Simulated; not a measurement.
# How long does r²SCAN take for Sn2Si?

The system is a crystal of composition Sn2Si. A run at the r²SCAN level (6 atoms, 8×8×8 k mesh) needed 59 s, on 1 thread of an Intel Xeon Platinum 8488C (Sapphire Rapids). Every run below took under five minutes.

Cell: 6 atoms, space group Imma, edges of 7.663 Å, angles of 146.9°, 59.9° and 131.6°, 30.36 Å³ per atom. Single points with forces and stress, run with an electronic-structure code. Settings: an 8×8×8 k mesh; no spin polarisation. Hardware for each run: 1 thread of an Intel Xeon Platinum 8488C (Sapphire Rapids).

| Method | Basis | Gap (eV) | Pressure (GPa) | Largest force (eV/Å) | Wall time | Notes |
| --- | --- | --- | --- | --- | --- | --- |
| PBE | PAW, 420 eV | none | 0.0 | 0.004 | 3.3 min | also bands on a path, DOS, Bader charges, populations and fields on a grid |
| r²SCAN | PAW, 500 eV | none | −1.6 | 0.147 | 59 s |  |

No ratio is drawn from the two times, since the runs differ in settings.

The r²SCAN run was launched with `dft run input.yaml --threads 1 --pin off --max-ram 2560MiB --backend cpu --events-out ev --progress --plain --runs-dir out`.

Times are wall-clock times, each measured once on a host shared with other jobs, which makes it rough. The program was a development build of December 2026, and later builds may differ in speed. The results hold for the settings shown, and need not be converged.
